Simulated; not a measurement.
# CaGa15As16 at 4 levels of theory: results, times and hardware

The system is a supercell of composition CaGa15As16 with a charge of +1 per cell. A run at the HSE06 level (32 atoms, 1×1×1 shifted k mesh) needed 4.0 min, on 8 threads of an Arm Neoverse V1, building on an earlier run. Every run below took under five minutes.

Cell: 32 atoms, edges of 9.812 Å, angles of 109.5°, 22.72 Å³ per atom. Single points with forces, computed with an electronic-structure code. Settings: a 1×1×1 shifted k mesh; no spin polarisation. Hardware for each run: 8 threads of an Arm Neoverse V1.

| Method | Basis | Gap (eV) | Largest force (eV/Å) | Wall time | Notes |
| --- | --- | --- | --- | --- | --- |
| LDA | PAW (an earlier set), 420 eV | 0.35 | 0.208 | 13 s |  |
| PBE | PAW (an earlier set), 550 eV | 0.36 | 0.017 | 14 s |  |
| r²SCAN | PAW (an earlier set), 500 eV | 0.41 | 0.270 | 17 s |  |
| HSE06 | PAW (an earlier set), 420 eV | – | 0.231 | 4.0 min | started from an earlier run; also populations and analysis of states |

No ratio to PBE is drawn for r²SCAN or HSE06, since the runs differ in settings. At one k point in this cell, the results of HSE06 may be off.

The HSE06 run was launched with `dft run input.yaml --threads 8 --pin off --max-ram 19783MiB --backend cpu --events-out ev --progress --plain --runs-dir out`.

Times are wall-clock times, each measured once on a host shared with other jobs, which makes it rough. The times of the program are those of a development build of December 2026. Gaps lie between the cell's highest filled and lowest empty level on the k mesh. The 1×1×1 mesh is coarse, and a denser one would cost more. The results hold for the settings shown, and need not be converged.
